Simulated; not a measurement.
# What PBE and B3LYP cost for CH8AlBSi

CH8AlBSi (SMILES [AlH2][BH]C[SiH3]) has 12 atoms, and is taken here as neutral and with spin multiplicity 1. A geometry optimisation at the B3LYP-D4/6-31G* level (84 basis functions) needed 1.9 min, on 1 thread of an Arm Neoverse V2. Every run below took under five minutes.

Neighbour distances at the start include: Si–C 1.90 Å, Al–B 2.01 Å, B–C 1.58 Å, Si–H 1.40 to 1.51 Å. Geometry optimisations, run with an electronic-structure code. Settings: 6-31G* (84 functions).
- PBE-D4: 92 s on 2 threads of an Intel Xeon Platinum 8259CL (Cascade Lake); energy −599.19969 hartree, dipole 1.83 D
- B3LYP-D4: 1.9 min on 1 thread of an Arm Neoverse V2; energy −599.66802 hartree, dipole 1.50 D

No cost ratio is given, since the runs differ in hardware and settings.

The B3LYP-D4 run was launched with `dft run input.yaml --threads 1 --pin off --max-ram 2048MiB --backend cpu --events-out ev --progress --plain --runs-dir out`.

Each time is the wall time of a single run on a shared host, where other jobs can slow it. The program was a development build of December 2026, and later builds may differ in speed. Unless noted, its times include a search for a lower state from other starts. The results hold for the settings shown, and need not be converged.
